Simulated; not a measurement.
# What PBE and PBE0 cost for Hg3H12Se3

Hg3H12Se3 has 18 atoms, and is taken here with a charge of −1 and with spin multiplicity 2. A run at the PBE0-D4/def2-SVP level (252 basis functions) needed 20 s, on 4 threads of an AMD EPYC 9R45 (Zen 5). Every run below took under a minute.

Neighbour distances: Hg–H 1.67 Å, Se–H 1.48 Å. No bond of normal length joins its 6 pieces, which come within 3.46 Å. Single points, computed with an electronic-structure code. Settings: def2-SVP (252 functions); unrestricted; no search from other starts; core potential. Each run used 4 threads of an AMD EPYC 9R45 (Zen 5).
- PBE-D4 (started from an earlier run): 9.0 s; energy −7670.32033 hartree
- PBE0-D4: 20 s; energy −7670.43147 hartree
- r²SCANh-D4 (started from an earlier run): 26 s; energy −7671.40407 hartree

No ratio to PBE-D4 is drawn for PBE0-D4 or r²SCANh-D4, because of different settings or a start from an earlier run. The highest filled level lies above zero in at least one run, where the extra charge is then held only by the finite basis.

The PBE0-D4 run was launched with `dft run in.yaml --threads 4 --pin off --events-out ev --progress --plain --max-ram 4787MiB`.

Each time is the wall time of a single run on a shared host, where other jobs can slow it. The program was a development build of December 2026, and later builds may differ in speed. The results hold for the settings shown, and need not be converged.
